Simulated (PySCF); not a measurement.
# The cost of calculations on C3H8F3NSi2

C3H8F3NSi2 (SMILES FC(F)(F)C1C[SiH2]N[SiH2]1) has 17 atoms, and is taken here as neutral and with spin multiplicity 1. An NMR calculation at the PBE0/pcSseg-1 level (207 basis functions) took 42 s in PySCF, on 1 thread of an Intel Xeon Platinum 8259CL (Cascade Lake). Every run below took under five minutes.

Neighbour distances include: Si–N 1.74 to 1.75 Å, Si–C 1.89 to 1.92 Å, C–F 1.34 Å, C–C 1.50 to 1.54 Å. TDDFT calculation with polarisability, run with PySCF 2.14.0 (with in-house routines). Settings: def2-SVPD (261 functions); density fitting; continuum solvent, chloroform. ωB97X-D (6 singlets) took 68 s on 1 thread of an Intel Xeon Platinum 8259CL (Cascade Lake). Result: lowest singlet excitation 6.49 eV, HOMO–LUMO gap 11.16 eV.

The geometry is the same as above. NMR calculation, computed with PySCF 2.14.0 (with in-house routines). Settings: pcSseg-1 (207 functions); density fitting; continuum solvent, chloroform. PBE0 took 42 s on 1 thread of an Intel Xeon Platinum 8259CL (Cascade Lake). Result: mean C shielding 127.4 ppm, mean H shielding 28.16 ppm, HOMO–LUMO gap 7.82 eV.

Each time is the wall time of a single run on a shared host, where other jobs can slow it. Results belong to these settings; their convergence is not shown here.
